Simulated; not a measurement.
# FeCo5: results and run times by method

The system is a crystal of composition FeCo5. A run at the r²SCAN level (6 atoms, 18×18×4 k mesh) took 5.3 min, on 4 threads of an Arm Neoverse V1.

Cell: 6 atoms, space group P-6m2, edges of 2.495, 2.495 and 12.259 Å, angles of 90°, 90° and 120°, 11.02 Å³ per atom. Single points with forces, stress, bands on a path, DOS, Bader charges, populations and fields on a grid, computed with an electronic-structure code. Settings: an 18×18×4 k mesh; spin-polarised. Each one ran with 4 threads of an Arm Neoverse V1.

| Method | Basis | Gap (eV) | Pressure (GPa) | Largest force (eV/Å) | Net moment (μB) | Wall time | Notes |
| --- | --- | --- | --- | --- | --- | --- | --- |
| PBE | PAW, 420 eV | none | 0.0 | 0.002 | 10.48 | 96 s | started from an earlier run |
| r²SCAN | PAW, 500 eV | none | −2.5 | 0.290 | 11.66 | 5.3 min |  |

No cost ratio is given, since the runs differ in settings.

The r²SCAN run was launched with `dft run input.yaml --threads 4 --pin off --max-ram 8192MiB --backend cpu --events-out ev --progress --plain --runs-dir out`.

Each time is the wall time of a single run on a host shared with other jobs, which makes it rough. The program was a development build of December 2026, and later builds may differ in speed. With spin, its times can include a search for a lower state. Some runs may not have reached the lowest state. The results hold for the settings shown, and need not be converged.
